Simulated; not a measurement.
# What PBE and CCSD(T) cost for B3SiH5

B3SiH5 has 9 atoms, and is taken here as neutral and with spin multiplicity 1. A run at the CCSD(T)/def2-TZVPP level (205 basis functions) finished in 50 s, on 2 threads of an Arm Neoverse V2.

Neighbour distances: B–Si 1.90 to 2.08 Å, B–B 1.60 to 1.76 Å, Si–H 1.64 Å, B–H 1.18 to 1.38 Å. Single points, run with an electronic-structure code. Settings: def2-TZVPP (205 functions). Each run used 2 threads of an Arm Neoverse V2.

| Method | Energy (hartree) | Correlation energy (hartree) | HOMO–LUMO gap (eV) | Wall time | Notes |
| --- | --- | --- | --- | --- | --- |
| PBE-D4 | −366.70450 | – | – | 2.4 s |  |
| r²SCAN-D4 | −366.89741 | – | – | 5.5 s |  |
| B3LYP-D4 | −367.01477 | – | – | 2.9 s |  |
| PBE0-D4 | −366.74542 | – | 3.98 | 3.1 s |  |
| ωB97M-V | −366.89495 | – | – | 10 s |  |
| CCSD(T) | −366.30406 | −0.52927 | – | 50 s | 8 frozen orbitals |

With matching settings and hardware, r²SCAN-D4 took about 2.3 times as long as PBE-D4, ωB97M-V about 4.2 times and CCSD(T) about 21 times.

The CCSD(T) run was launched with `dft run in.yaml --threads 2 --pin off --events-out ev --progress --plain --max-ram 4352MiB`.

Times are wall-clock times, each measured once on a shared host, where other jobs can slow it. The times of the program are those of a development build of December 2026. Unless noted, its times include a search for a lower state from other starts. Results belong to these settings; their convergence is not shown here.
